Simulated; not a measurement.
# The cost of calculations on Si15C15S

The system is a supercell of composition Si15C15S. A run at the HSE06 level (31 atoms, 1×1×1 shifted k mesh) finished in 21 s, on one NVIDIA H100 GPU and 2 threads of an AMD EPYC 7R13 (Zen 3), building on an earlier run.

Cell: 31 atoms, edges of 7.586 Å, angles of 109.5°, 10.84 Å³ per atom. Single points with forces, computed with an electronic-structure code. Settings: a 1×1×1 shifted k mesh; spin-polarised; total moment held. Each one ran with one NVIDIA H100 GPU and 2 threads of an AMD EPYC 7R13 (Zen 3).
- LDA (plane waves to 420 eV with PAW (an earlier set)): 2.1 s; gap 0.65 eV, largest force 0.175 eV/Å, net moment 2.00 μB
- PBE (plane waves to 550 eV with PAW (an earlier set)): 2.8 s; gap 0.81 eV, largest force 0.003 eV/Å, net moment 2.00 μB
- r²SCAN (plane waves to 500 eV with PAW (an earlier set)): 2.3 s; gap 0.97 eV, largest force 0.343 eV/Å, net moment 2.00 μB
- HSE06 (plane waves to 420 eV with PAW (an earlier set); started from an earlier run; also populations, field gradients and analysis of states): 21 s; largest force 0.336 eV/Å

No ratio to PBE is drawn for r²SCAN or HSE06, since the runs differ in settings. At one k point in this cell, the results of HSE06 may be off.

Each time is the wall time of a single run on a host shared with other jobs, which makes it rough. Other jobs may have used the GPU too. The program was a development build of December 2026, and later builds may differ in speed. With spin, its times can include a search for a lower state. Gaps lie between the cell's highest filled and lowest empty level on the k mesh. The 1×1×1 mesh is coarse, and a denser one would cost more. Results belong to these settings; their convergence is not shown here.
